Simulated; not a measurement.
CBF2NO at 6 levels of theory: results, times and hardware

CBF2NO (SMILES O=C=NB(F)F) has 6 atoms, and is taken here as neutral and with spin multiplicity 1. A run at the RPA@HF/ANO-RCC-VDZP level (84 basis functions) needed 38 s, on 1 thread of an Arm Neoverse V1. Every run below took under a minute.

Neighbour distances: C–O 1.16 Å, B–F 1.31 to 1.32 Å, C–N 1.20 Å, B–N 1.41 Å. Single points, run with an electronic-structure code. Each run used 1 thread of an Arm Neoverse V1.

Method  Basis                        Energy (hartree)  Correlation energy (hartree)  HOMO–LUMO gap (eV)  Dipole (D)  Wall time  Notes
SVWN5   pcseg-2 (180 functions)      −390.12694        –                             6.31                0.08        20 s       also forces
HF      def2-SVP (84 functions)      −390.61696        –                             16.72               0.11        3.9 s      also forces
B3LYP   6-31G* (90 functions)        −392.77972        –                             8.46                0.08        9.0 s      also forces
PBE0    cc-pVTZ (180 functions)      −392.52867        –                             8.99                0.08        27 s       also forces
RPA@HF  ANO-RCC-VDZP (84 functions)  −392.31009        −0.96266                      –                   –           38 s       6 frozen orbitals; scalar-relativistic
CCSDT   ANO-RCC-MB (30 functions)    −391.08670        −0.27943                      –                   –           32 s       6 frozen orbitals; also forces

No ratio to SVWN5/pcseg-2 is drawn for the higher levels, since the runs differ in settings.

The RPA@HF/ANO-RCC-VDZP run was launched with:
    dft run run.yaml --threads 1 --pin off --max-ram 2610MiB --events-out events.jsonl --progress --plain --runs-dir runs

Times are wall-clock times, each measured once on a shared host, where other jobs can slow it. The program was a development build of December 2026, and later builds may differ in speed. Unless noted, its times include a search for a lower state from other starts. The results hold for the settings shown, and need not be converged.
